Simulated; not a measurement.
# NaCaSnHS at 2 levels of theory: results, times and hardware

NaCaSnHS has 5 atoms, and is taken here as neutral and with spin multiplicity 1. A run at the CCSD(T)/def2-TZVP level (161 basis functions) finished in 2.0 min, on 2 threads of an Intel Xeon at 2.7 GHz. Every run below took under five minutes.

Neighbour distances include: Ca–Sn 2.95 Å, Sn–S 2.81 Å, Na–Sn 3.00 Å, Ca–S 2.51 Å. Single point, computed with an electronic-structure code. Settings: def2-TZVP (161 functions); core potential. CCSD(T) (15 frozen orbitals) took 2.0 min on 2 threads of an Intel Xeon at 2.7 GHz. Result: energy −1451.09565 hartree, correlation energy −0.93748 hartree.

Another geometry was used too. Neighbour distances include: Ca–Sn 3.39 Å, Sn–S 2.60 Å, Na–Sn 3.25 Å, Ca–S 2.58 Å. Single point, computed with an electronic-structure code. Settings: def2-TZVPD (182 functions); core potential. PBE0 took 11 s on 2 threads of an Intel Xeon at 2.7 GHz. Result: energy −1452.64959 hartree.

The CCSD(T)/def2-TZVP run was launched with `dft run input.yaml --threads 2 --pin off --max-ram 4350MiB --events-out events.jsonl --progress --plain --runs-dir runs`.

Each time is the wall time of a single run on a shared host, where other jobs can slow it. The program was a development build of December 2026, and later builds may differ in speed. Unless noted, its times include a search for a lower state from other starts. Results belong to these settings; their convergence is not shown here.
